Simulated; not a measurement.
# Timings for AlSi2H6: PBE, CCSD(T) and more

AlSi2H6 has 9 atoms, and is taken here with a charge of +1 and with spin multiplicity 1. A run at the CCSD(T)/def2-TZVPP level (210 basis functions) took 36 s, on 2 threads of an Arm Neoverse V1. Every run below took under a minute.

Neighbour distances include: Si–Si 2.22 Å, Al–Si 2.35 Å, Si–H 1.48 to 1.50 Å, Al–H 1.57 Å. No bond of normal length joins AlSi2H4 and H2, which come within 2.18 Å. Single points, computed with an electronic-structure code. Settings: def2-TZVPP (210 functions). Each one ran with 2 threads of an Arm Neoverse V1.
- PBE-D4: 2.4 s; energy −824.25666 hartree
- r²SCAN-D4: 5.5 s; energy −824.60707 hartree
- B3LYP-D4: 3.2 s; energy −824.77213 hartree
- PBE0-D4: 3.8 s; energy −824.33312 hartree, HOMO–LUMO gap 4.16 eV
- ωB97M-V: 11 s; energy −824.60737 hartree
- CCSD(T) (15 frozen orbitals): 36 s; energy −823.35125 hartree, correlation energy −0.39705 hartree

At the same numerical settings on the same kind of machine, r²SCAN-D4 took about 2.3 times as long as PBE-D4, ωB97M-V about 4.6 times and CCSD(T) about 15 times.

The CCSD(T) run was launched with `dft run in.yaml --threads 2 --pin off --events-out ev --progress --plain --max-ram 4352MiB`.

Times are wall-clock times, each measured once on a host shared with other jobs, which makes it rough. The program was a development build of December 2026, and later builds may differ in speed. Unless noted, its times include a search for a lower state from other starts. The results hold for the settings shown, and need not be converged.
